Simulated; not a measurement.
# The cost of calculations on C7H6S2

C7H6S2 (SMILES C=Cc1c(C)c(=S)c1=S) has 15 atoms, and is taken here as neutral and with spin multiplicity 1. A run at the r²SCAN-D4/def2-SVP level (164 basis functions) finished in 3.0 s, on 4 threads of an Arm Neoverse V1. Every run below took under ten seconds.

Neighbour distances: C–S 1.61 to 1.62 Å, C–C 1.34 to 1.50 Å, C–H 1.08 to 1.09 Å. Single points, computed with an electronic-structure code. Each one ran with 4 threads of an Arm Neoverse V1.
- r²SCAN-D4 (def2-SVP, 164 functions; no search from other starts): 3.0 s; energy −1066.00002 hartree
- HF (STO-3G, 59 functions): 0.38 s; energy −1051.51504 hartree

No ratio is drawn from the two times, since the runs differ in settings.

The r²SCAN-D4/def2-SVP run was launched with `dft run input.yaml --threads 4 --pin off --max-ram 7830MiB --events-out events.jsonl --progress --plain --runs-dir runs`.

Each time is the wall time of a single run on a host shared with other jobs, which makes it rough. The times of the program are those of a development build of December 2026. Unless noted, its times include a search for a lower state from other starts. Results belong to these settings; their convergence is not shown here.
